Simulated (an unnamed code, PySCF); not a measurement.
# The cost of calculations on C6H3Cl2F

C6H3Cl2F (SMILES FC1=CC2(Cl)C3C2C13Cl) has 12 atoms, and is taken here as neutral and with spin multiplicity 1.

Neighbour distances: C–Cl 1.73 Å, C–F 1.32 Å, C–C 1.33 to 1.52 Å, C–H 1.07 Å. Single points, run with the unnamed code. Each one ran with 4 threads of an Arm Neoverse V1.

| Method | Basis | Energy (hartree) | Wall time | Notes |
| --- | --- | --- | --- | --- |
| r²SCAN-D4 | def2-SVP (149 functions) | −1249.79027 | 2.8 s | no search from other starts |
| HF | STO-3G (56 functions) | −1233.23250 | 0.28 s |  |

No cost ratio is given, since the runs differ in settings.

Neighbour distances: C–Cl 1.73 Å, C–F 1.32 Å, C–C 1.33 to 1.52 Å, C–H 1.07 Å. Single point, run with PySCF 2.14.0 (with in-house routines). Settings: def2-SVP (149 functions); density fitting; continuum solvent, cyclohexane. B3LYP result: energy −1250.03514 hartree, HOMO–LUMO gap 6.26 eV, dipole 1.47 D.

The r²SCAN-D4/def2-SVP run was launched with `dft run input.yaml --threads 4 --pin off --max-ram 7830MiB --events-out events.jsonl --progress --plain --runs-dir runs`.

Each time is the wall time of a single run on a shared host, where other jobs can slow it. The unnamed code was a development build of December 2026, and later builds may differ in speed. Unless noted, its times include a search for a lower state from other starts. The results hold for the settings shown, and need not be converged.
